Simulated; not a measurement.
# C8H7P at 2 levels of theory: results, times and hardware

C8H7P (SMILES P#CCc1ccccc1) has 16 atoms, and is taken here as neutral and with spin multiplicity 1. A run at the r²SCAN-D4/def2-SVP level (165 basis functions) finished in 2.6 s, on 4 threads of an Arm Neoverse V2. Every run below took under ten seconds.

Neighbour distances: C–P 1.55 Å, C–C 1.38 to 1.51 Å, C–H 1.08 to 1.10 Å. Single points, computed with an electronic-structure code. Hardware for each run: 4 threads of an Arm Neoverse V2.
- r²SCAN-D4 (def2-SVP, 165 functions; no search from other starts): 2.6 s; energy −649.83143 hartree
- HF (STO-3G, 56 functions): 0.26 s; energy −640.12958 hartree

No cost ratio is given, since the runs differ in settings.

The r²SCAN-D4/def2-SVP run was launched with `dft run input.yaml --threads 4 --pin off --max-ram 7830MiB --events-out events.jsonl --progress --plain --runs-dir runs`.

Each time is the wall time of a single run on a host shared with other jobs, which makes it rough. The program was a development build of December 2026, and later builds may differ in speed. Unless noted, its times include a search for a lower state from other starts. Results belong to these settings; their convergence is not shown here.
